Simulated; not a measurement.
The cost of calculations on CTa

CTa has 2 atoms, and is taken here as neutral and with spin multiplicity 6, which need not be its ground state. A run at the CCSD(T)/def2-QZVPP level (138 basis functions) needed 24 s, on one NVIDIA H100 GPU and 2 threads of an AMD EPYC 7R13 (Zen 3). Every run below took under a minute.

Neighbour distances: Ta–C 1.76 Å. Single points, run with an electronic-structure code. Settings: unrestricted; core potential.

Method    Basis                       Energy (hartree)  Correlation energy (hartree)  Wall time  Hardware                                            Notes
PBE       def2-SVP (46 functions)     −94.74953         –                             13 s       1 thread, Arm Neoverse V1
revPBE    def2-SVP (46 functions)     −94.83010         –                             13 s       1 thread, Arm Neoverse V1
r²SCAN    def2-SVP (46 functions)     −94.77671         –                             28 s       1 thread, Arm Neoverse V1
HF        def2-SVP (46 functions)     −93.96839         –                             1.7 s      1 thread, Arm Neoverse V1
B3LYP     def2-SVP (46 functions)     −94.78065         –                             3.4 s      1 thread, Arm Neoverse V1
PBE0      def2-SVP (46 functions)     −94.70784         –                             3.4 s      1 thread, Arm Neoverse V1
ωB97M-V   def2-SVP (46 functions)     −94.65035         –                             20 s       1 thread, Arm Neoverse V1
B2PLYP    def2-SVP (46 functions)     −94.52567         –                             6.5 s      1 thread, Arm Neoverse V1                           5 frozen orbitals
MP2       def2-SVP (46 functions)     −94.26528         −0.29689                      2.3 s      1 thread, Arm Neoverse V1                           no frozen orbitals
RPA@PBE   def2-SVP (46 functions)     −94.26383         −0.31654                      15 s       1 thread, Arm Neoverse V1                           5 frozen orbitals
CCSD(T)   def2-SVP (46 functions)     −94.16169         −0.19330                      13 s       1 thread, Arm Neoverse V1                           5 frozen orbitals
CCSD(T)   def2-QZVPP (138 functions)  −94.27560         −0.24294                      24 s       1 × NVIDIA H100 + 2 threads, AMD EPYC 7R13 (Zen 3)  5 frozen orbitals
CCSDT(Q)  def2-SVP (46 functions)     −94.16364         −0.19525                      39 s       1 thread, Arm Neoverse V1                           5 frozen orbitals

No ratio to PBE/def2-SVP is drawn for the higher levels, because of different hardware or settings or searches for a lower state. CCSDT(Q)/def2-SVP lies 1.95 millihartree below CCSD(T)/def2-SVP.

The CCSD(T)/def2-QZVPP run was launched with:
    dft run in.yaml --threads 2 --pin off --events-out ev --progress --plain --max-ram 24576MiB --backend cuda --devices 0, --max-vram 18GiB

Each time is the wall time of a single run on a shared host, where other jobs can slow it. Other jobs may have used the GPU too. The program was a development build of December 2026, and later builds may differ in speed. Unless noted, its times include a search for a lower state from other starts. Results belong to these settings; their convergence is not shown here.
